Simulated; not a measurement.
# Timings for C8H9F5O2: r²SCAN and PBE0

C8H9F5O2 (SMILES CC1(CC(F)F)CC(F)OC(=O)C1(F)F) has 24 atoms, and is taken here as neutral and with spin multiplicity 3, which need not be its ground state. A run at the PBE0/def2-SVPD level (393 basis functions) took 47 s, on 8 threads of an AMD EPYC 7R43 (Zen 3).

Neighbour distances: C–F 1.36 to 1.38 Å, C–O 1.20 to 1.42 Å, C–C 1.52 to 1.55 Å, C–H 1.11 Å. Single point, computed with an electronic-structure code. Settings: def2-SVPD (393 functions); unrestricted. PBE0 took 47 s on 8 threads of an AMD EPYC 7R43 (Zen 3). Result: energy −958.13736 hartree.

Another geometry was used too. Neighbour distances: C–F 1.35 to 1.37 Å, C–O 1.19 to 1.40 Å, C–C 1.52 to 1.55 Å, C–H 1.09 to 1.10 Å. Single point, computed with an electronic-structure code. Settings: def2-SVP (255 functions); unrestricted; no search from other starts. r²SCAN-D4 took 7.5 s on 8 threads of an AMD EPYC 7R43 (Zen 3). Result: energy −958.60358 hartree.

The PBE0/def2-SVPD run was launched with `dft run input.yaml --threads 8 --pin off --max-ram 13920MiB --events-out events.jsonl --progress --plain --runs-dir runs`.

Times are wall-clock times, each measured once on a host shared with other jobs, which makes it rough. The times of the program are those of a development build of December 2026. Unless noted, its times include a search for a lower state from other starts. Results belong to these settings; their convergence is not shown here.
